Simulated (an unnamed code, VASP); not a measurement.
# CaNiGa2 at 2 levels of theory: results, times and hardware

The system is a crystal of composition CaNiGa2. A run at the r²SCAN level (8 atoms, 7×7×4 k mesh) finished in 23 min in VASP, with 1 MPI rank on an Intel Xeon Platinum 8259CL (Cascade Lake).

Starting cell: 8 atoms, space group Cmcm, edges of 4.061, 5.569 and 6.965 Å, angles of 90°, 90° and 68.6°, 18.34 Å³ per atom. Relaxation of cell and atoms, run with the unnamed code. Settings: plane waves to 420 eV with PAW; a 5×5×3 k mesh; no spin polarisation. PBE result: relaxed volume 18.42 Å³/atom, no gap.

Another cell: 8 atoms, space group Cmcm, edges of 4.034, 5.532 and 6.918 Å, angles of 90°, 90° and 68.6°, 17.97 Å³ per atom. Single point with forces and stress, run with VASP 6.6.1. Settings: plane waves to 520 eV with PAW (Ca_sv, Ga_d, Ni); a 7×7×4 k mesh; no spin polarisation. r²SCAN took 23 min with 1 MPI rank on an Intel Xeon Platinum 8259CL (Cascade Lake). Result: no gap, pressure −0.6 GPa, largest force 0.140 eV/Å.

The time of r²SCAN includes a first step with PBE, which took 7.1 min.

Each step of the r²SCAN run was launched with `mpirun -np 1 vasp_std > vasp.out`.

Each time is the wall time of a single run on a host shared with other jobs, which makes it rough. Results belong to these settings; their convergence is not shown here.
